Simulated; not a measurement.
CH4F2NNb: results and run times by method

CH4F2NNb (SMILES [CH3][Nb](=[NH])([F])[F]) has 9 atoms, and is taken here as neutral and with spin multiplicity 1. A run at the CCSD(T)/def2-TZVPP level (236 basis functions) took 3.1 min, on 4 threads of an Intel Xeon Platinum 8375C (Ice Lake). Every run below took under five minutes.

Neighbour distances include: Nb–F 1.87 Å, Nb–N 1.74 Å, Nb–C 2.14 Å, N–H 1.01 Å. Single points, computed with an electronic-structure code. Settings: core potential. Hardware for each run: 4 threads of an Intel Xeon Platinum 8375C (Ice Lake).

Method      Basis                       Energy (hartree)  Correlation energy (hartree)  HOMO–LUMO gap (eV)  Dipole (D)  Wall time  Notes
LDA         def2-TZVPP (236 functions)  −350.04407        –                             4.32                –           1.0 s
BLYP-D4     def2-TZVPP (236 functions)  −352.19296        –                             4.32                –           2.6 s
B97M-V      def2-TZVPP (236 functions)  −352.16959        –                             4.84                –           8.0 s
r²SCAN-D4   def2-TZVPP (236 functions)  −352.14423        –                             4.79                1.26        5.5 s      also forces
HSE06-D4    def2-TZVPP (236 functions)  −351.90978        –                             5.89                –           4.0 s
PBE0-D4     def2-TZVPP (236 functions)  −351.92413        –                             6.68                –           2.3 s
r²SCAN0-D4  def2-TZVPP (236 functions)  −352.04260        –                             6.96                –           4.5 s
PBE-QIDH    def2-TZVPP (236 functions)  −351.82245        –                             –                   –           7.0 s      4 frozen orbitals
MP2         def2-QZVPP (429 functions)  −351.67560        −1.48748                      –                   –           17 s       4 frozen orbitals
RPA@PBE     def2-TZVPP (236 functions)  −352.12165        −2.03739                      –                   –           5.0 s      4 frozen orbitals
CCSD(T)     def2-TZVPP (236 functions)  −351.58313        −1.41305                      –                   –           3.1 min    4 frozen orbitals

On like hardware and at like settings, PBE-QIDH/def2-TZVPP took about 7.0 times as long as LDA/def2-TZVPP, RPA@PBE/def2-TZVPP about 5.0 times and CCSD(T)/def2-TZVPP about 180 times. No ratio to LDA/def2-TZVPP is drawn for r²SCAN-D4/def2-TZVPP or MP2/def2-QZVPP, since the runs differ in settings.

The CCSD(T)/def2-TZVPP run was launched with:
    dft run in.yaml --threads 4 --pin off --events-out ev --progress --plain --max-ram 10444MiB

Times are wall-clock times, each measured once on a host shared with other jobs, which makes it rough. The program was a development build of December 2026, and later builds may differ in speed. Unless noted, its times include a search for a lower state from other starts. Results belong to these settings; their convergence is not shown here.
